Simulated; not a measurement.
# C2H9NOSi2: results and run times by method

C2H9NOSi2 (SMILES C=CN([SiH3])[SiH2]O) has 15 atoms, and is taken here as neutral and with spin multiplicity 1. A run at the CCSD(T)/def2-SVP level (137 basis functions) finished in 63 s, on 2 threads of an Intel Xeon at 2.5 GHz (Skylake/Cascade Lake).

Neighbour distances include: Si–O 1.66 Å, Si–N 1.76 Å, C–N 1.40 Å, C–C 1.34 Å. Single points, run with an electronic-structure code. Each run used 2 threads of an Intel Xeon at 2.5 GHz (Skylake/Cascade Lake).
- MP2 (def2-TZVPP, 334 functions; 14 frozen orbitals): 47 s; energy −789.36315 hartree, correlation energy −1.02641 hartree
- CCSD(T) (def2-SVP, 137 functions; 14 frozen orbitals): 63 s; energy −788.78846 hartree, correlation energy −0.91424 hartree

No ratio is drawn from the two times, since the runs differ in settings.

Another geometry was used too. Neighbour distances include: Si–O 1.62 Å, Si–N 1.75 Å, C–N 1.39 Å, C–C 1.33 Å. Single point, run with an electronic-structure code. Settings: def2-SVP (137 functions); no search from other starts. r²SCAN-D4 took 1.9 s on 4 threads of an Arm Neoverse V1. Result: energy −790.12469 hartree.

The CCSD(T)/def2-SVP run was launched with `dft run input.yaml --threads 2 --pin off --max-ram 5220MiB --events-out events.jsonl --progress --plain --runs-dir runs`.

Each time is the wall time of a single run on a host shared with other jobs, which makes it rough. The times of the program are those of a development build of December 2026. Unless noted, its times include a search for a lower state from other starts. The results hold for the settings shown, and need not be converged.
